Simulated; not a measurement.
# Timings for Hf3Al4C6: PBE and r²SCAN

The system is a crystal of composition Hf3Al4C6. A run at the r²SCAN level (13 atoms, 11×11×11 k mesh) finished in 79 s, on 1 thread of an AMD EPYC 9R45 (Zen 5). Every run below took under five minutes.

Cell: 13 atoms, space group R-3m, edges of 16.416 Å, angles of 11.6°, 12.03 Å³ per atom. Single points with forces, stress and populations, computed with an electronic-structure code. Settings: no spin polarisation.
- PBE (plane waves to 420 eV with PAW; 12×12×12 mesh): 64 s on 2 threads of an AMD EPYC 7R43 (Zen 3); no gap, pressure 0.2 GPa, largest force 0.087 eV/Å
- r²SCAN (plane waves to 500 eV with PAW; 11×11×11 mesh; also fields on a grid and field gradients): 79 s on 1 thread of an AMD EPYC 9R45 (Zen 5); no gap, pressure −2.4 GPa, largest force 0.175 eV/Å

No cost ratio is given, since the runs differ in hardware and settings.

The r²SCAN run was launched with `dft run input.yaml --threads 1 --pin off --max-ram 3072MiB --backend cpu --events-out ev --progress --plain --runs-dir out`.

Each time is the wall time of a single run on a shared host, where other jobs can slow it. The times of the program are those of a development build of December 2026. Results belong to these settings; their convergence is not shown here.
